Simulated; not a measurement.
# Timings for CH4BrSiSn: HF and r²SCAN

CH4BrSiSn has 8 atoms, and is taken here with a charge of +1 and with spin multiplicity 1. A run at the r²SCAN-D4/def2-SVP level (110 basis functions) needed 2.7 s, on 2 threads of an Arm Neoverse V1. Every run below took under ten seconds.

Neighbour distances include: Sn–Br 2.82 Å, Sn–Si 2.83 Å, Sn–C 2.30 Å, Si–Br 2.53 Å. Single points, run with an electronic-structure code. Each run used 2 threads of an Arm Neoverse V1.

| Method | Basis | Energy (hartree) | Wall time | Notes |
| --- | --- | --- | --- | --- |
| r²SCAN-D4 | def2-SVP (110 functions) | −3117.76849 | 2.7 s | no search from other starts; core potential |
| HF | STO-3G (63 functions) | −8833.13549 | 0.82 s |  |

No ratio is drawn from the two times, since the runs differ in settings.

The r²SCAN-D4/def2-SVP run was launched with `dft run input.yaml --threads 2 --pin off --max-ram 4350MiB --events-out events.jsonl --progress --plain --runs-dir runs`.

Times are wall-clock times, each measured once on a shared host, where other jobs can slow it. The program was a development build of December 2026, and later builds may differ in speed. Unless noted, its times include a search for a lower state from other starts. Results belong to these settings; their convergence is not shown here.
